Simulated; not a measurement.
# C6H6BF at 3 levels of theory: results, times and hardware

C6H6BF (SMILES FBc1ccccc1) has 14 atoms, and is taken here as neutral and with spin multiplicity 1. A run at the CCSD(T)/def2-SVP level (142 basis functions) took 32 s, on 4 threads of an Arm Neoverse V1. Every run below took under a minute.

Neighbour distances include: B–F 1.33 Å, C–C 1.39 to 1.41 Å, B–C 1.55 Å, C–H 1.09 Å. Single points, computed with an electronic-structure code. Each run used 4 threads of an Arm Neoverse V1.

| Method | Basis | Energy (hartree) | Correlation energy (hartree) | Wall time | Notes |
| --- | --- | --- | --- | --- | --- |
| MP2 | def2-TZVPP (332 functions) | −356.30928 | −1.28147 | 9.6 s | 8 frozen orbitals |
| CCSD(T) | def2-SVP (142 functions) | −355.75197 | −1.12538 | 32 s | 8 frozen orbitals |

No cost ratio is given, since the runs differ in settings.

Another geometry was used too. Neighbour distances include: B–F 1.32 Å, C–C 1.38 to 1.40 Å, B–C 1.55 Å, C–H 1.08 Å. Single point, computed with an electronic-structure code. Settings: def2-SVP (142 functions); no search from other starts. r²SCAN-D4 took 1.9 s on 4 threads of an Arm Neoverse V1. Result: energy −356.53858 hartree.

The CCSD(T)/def2-SVP run was launched with `dft run input.yaml --threads 4 --pin off --max-ram 7830MiB --events-out events.jsonl --progress --plain --runs-dir runs`.

Times are wall-clock times, each measured once on a shared host, where other jobs can slow it. The times of the program are those of a development build of December 2026. Unless noted, its times include a search for a lower state from other starts. The results hold for the settings shown, and need not be converged.
